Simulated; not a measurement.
# How long does CCSD(T) take for C4H6S2Si?

C4H6S2Si (SMILES S[Si]1(S)C=CC=C1) has 13 atoms, and is taken here as neutral and with spin multiplicity 1. A run at the CCSD(T)/def2-SVP level (140 basis functions) took 14 s, on 2 threads of an Intel Xeon 6975P-C (Granite Rapids). Every run below took under a minute.

Neighbour distances include: Si–S 2.17 Å, Si–C 1.87 to 1.88 Å, C–C 1.35 to 1.49 Å, S–H 1.35 Å. Single points, computed with an electronic-structure code. Each run used 2 threads of an Intel Xeon 6975P-C (Granite Rapids).
- MP2 (def2-TZVPP, 334 functions; 19 frozen orbitals): 18 s; energy −1240.18176 hartree, correlation energy −1.09682 hartree
- CCSD(T) (def2-SVP, 140 functions; 19 frozen orbitals): 14 s; energy −1239.50981 hartree, correlation energy −0.97638 hartree

No ratio is drawn from the two times, since the runs differ in settings.

Another geometry was used too. Neighbour distances include: Si–S 2.17 Å, Si–C 1.88 to 1.89 Å, C–C 1.34 to 1.46 Å, S–H 1.33 Å. Single point, computed with an electronic-structure code. Settings: def2-SVP (140 functions); no search from other starts. r²SCAN-D4 took 1.8 s on 2 threads of an Intel Xeon 6975P-C (Granite Rapids). Result: energy −1241.31734 hartree, HOMO–LUMO gap 3.32 eV.

The CCSD(T)/def2-SVP run was launched with `dft run input.yaml --threads 2 --pin off --max-ram 5220MiB --events-out events.jsonl --progress --plain --runs-dir runs`.

Times are wall-clock times, each measured once on a host shared with other jobs, which makes it rough. The program was a development build of December 2026, and later builds may differ in speed. Unless noted, its times include a search for a lower state from other starts. The results hold for the settings shown, and need not be converged.
